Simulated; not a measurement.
# Timings for CAlOSi: HF and r²SCAN

CAlOSi (SMILES [Al][O]C#[Si+]) has 4 atoms, and is taken here with a charge of +1 and with spin multiplicity 1. A run at the r²SCAN-D4/def2-SVP level (64 basis functions) took 2.1 s, on 1 thread of an AMD EPYC 7R43 (Zen 3). Every run below took under ten seconds.

Neighbour distances: Al–O 1.69 Å, Si–C 1.76 Å, C–O 1.27 Å. Single points, run with an electronic-structure code. Hardware for each run: 1 thread of an AMD EPYC 7R43 (Zen 3).

| Method | Basis | Energy (hartree) | Wall time | Notes |
| --- | --- | --- | --- | --- |
| r²SCAN-D4 | def2-SVP (64 functions) | −644.47409 | 2.1 s | no search from other starts |
| HF | STO-3G (28 functions) | −635.59462 | 0.40 s |  |

No cost ratio is given, since the runs differ in settings.

The r²SCAN-D4/def2-SVP run was launched with `dft run input.yaml --threads 1 --pin off --max-ram 2610MiB --events-out events.jsonl --progress --plain --runs-dir runs`.

Each time is the wall time of a single run on a shared host, where other jobs can slow it. The times of the program are those of a development build of December 2026. Unless noted, its times include a search for a lower state from other starts. The results hold for the settings shown, and need not be converged.
